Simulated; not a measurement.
# What PBE and RPA@PBE cost for Ag2Te4

Ag2Te4 has 6 atoms, and is taken here as neutral and with spin multiplicity 1. A run at the RPA@PBE/def2-TZVP level (280 basis functions) needed 31 s, on 4 threads of an Arm Neoverse V2, building on an earlier run. Every run below took under a minute.

Neighbour distances: Te–Te 2.75 to 2.84 Å, Ag–Te 2.70 to 3.44 Å. Single points, run with an electronic-structure code. Settings: def2-TZVP (280 functions); no search from other starts; core potential; started from an earlier run. Each one ran with 4 threads of an Arm Neoverse V2.

| Method | Energy (hartree) | Correlation energy (hartree) | HOMO–LUMO gap (eV) | Dipole (D) | Wall time | Notes |
| --- | --- | --- | --- | --- | --- | --- |
| PBE-D4 | −1366.31319 | – | 1.02 | 2.43 | 8.0 s | also forces |
| r²SCAN-D4 | −1366.80764 | – | 1.27 | – | 15 s |  |
| PBE0-D4 | −1366.33624 | – | 2.62 | – | 15 s |  |
| r²SCAN0-D4 | −1366.61454 | – | 2.77 | – | 23 s |  |
| ωB97M-V | −1366.03837 | – | 6.33 | – | 41 s |  |
| B2PLYP | −1365.28046 | – | – | – | 27 s | 16 frozen orbitals |
| MP2 | −1363.23107 | −2.81333 | – | – | 18 s | 16 frozen orbitals |
| RPA@PBE | −1363.84915 | −3.54996 | – | – | 31 s | 16 frozen orbitals |

No ratio to PBE-D4 is drawn for the higher levels, since the runs differ in settings.

The RPA@PBE run was launched with `dft run in.yaml --threads 4 --pin off --events-out ev --progress --plain --max-ram 4787MiB`.

Times are wall-clock times, each measured once on a shared host, where other jobs can slow it. The program was a development build of December 2026, and later builds may differ in speed. Results belong to these settings; their convergence is not shown here.
